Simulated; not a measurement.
VSb: results and run times by method

The system is a crystal of composition VSb. A run at the r²SCAN level (4 atoms, 10×10×6 k mesh) finished in 65 s, on 2 threads of an Arm Neoverse V1. Every run below took under five minutes.

Cell: 4 atoms, space group P6_3/mmc, edges of 4.137, 4.137 and 5.591 Å, angles of 90°, 90° and 120°, 20.72 Å³ per atom. Single points with forces and stress, run with an electronic-structure code. Settings: a 10×10×6 k mesh. Each one ran with 2 threads of an Arm Neoverse V1.

Method  Basis        Gap (eV)  Pressure (GPa)  Net moment (μB)  Wall time  Notes
PBE     PAW, 420 eV  none      −2.5            –                4.1 s      no spin polarisation
r²SCAN  PAW, 500 eV  none      2.4             3.91             65 s       spin-polarised; also populations and fields on a grid

No cost ratio is given, since the runs differ in settings.

The r²SCAN run was launched with:
    dft run input.yaml --threads 2 --pin off --max-ram 2662MiB --backend cpu --events-out ev --progress --plain --runs-dir out

Each time is the wall time of a single run on a shared host, where other jobs can slow it. The program was a development build of December 2026, and later builds may differ in speed. With spin, its times can include a search for a lower state. Results belong to these settings; their convergence is not shown here.
